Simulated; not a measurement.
# Si52O at 2 levels of theory: results, times and hardware

The system is a supercell of composition Si52O with a charge of −1 per cell. A run at the HSE06 level (53 atoms, 1×1×1 shifted k mesh) finished in 1.7 min, on 8 threads of an Intel Xeon 6975P-C (Granite Rapids), building on an earlier run. Every run below took under five minutes.

Cell: 53 atoms, edges of 11.603 Å, angles of 60°, 20.84 Å³ per atom. Single points with forces, computed with an electronic-structure code. Settings: spin-polarised; total moment held. Each one ran with 8 threads of an Intel Xeon 6975P-C (Granite Rapids).
- r²SCAN (plane waves to 500 eV with PAW (an earlier set); 2×2×2 shifted mesh): 52 s; no gap, largest force 0.309 eV/Å, net moment 1.00 μB
- HSE06 (plane waves to 420 eV with PAW (an earlier set); 1×1×1 shifted mesh; started from an earlier run; also populations, field gradients and analysis of states): 1.7 min; gap 0.66 eV, largest force 0.578 eV/Å, net moment 1.00 μB

No ratio is drawn from the two times, since the runs differ in settings. At one k point in this cell, the results of HSE06 may be off.

The HSE06 run was launched with `dft run input.yaml --threads 8 --pin off --max-ram 18841MiB --backend cpu --events-out ev --progress --plain --runs-dir out`.

Times are wall-clock times, each measured once on a host shared with other jobs, which makes it rough. The program was a development build of December 2026, and later builds may differ in speed. With spin, its times can include a search for a lower state. Gaps lie between the cell's highest filled and lowest empty level on the k mesh. Results belong to these settings; their convergence is not shown here.
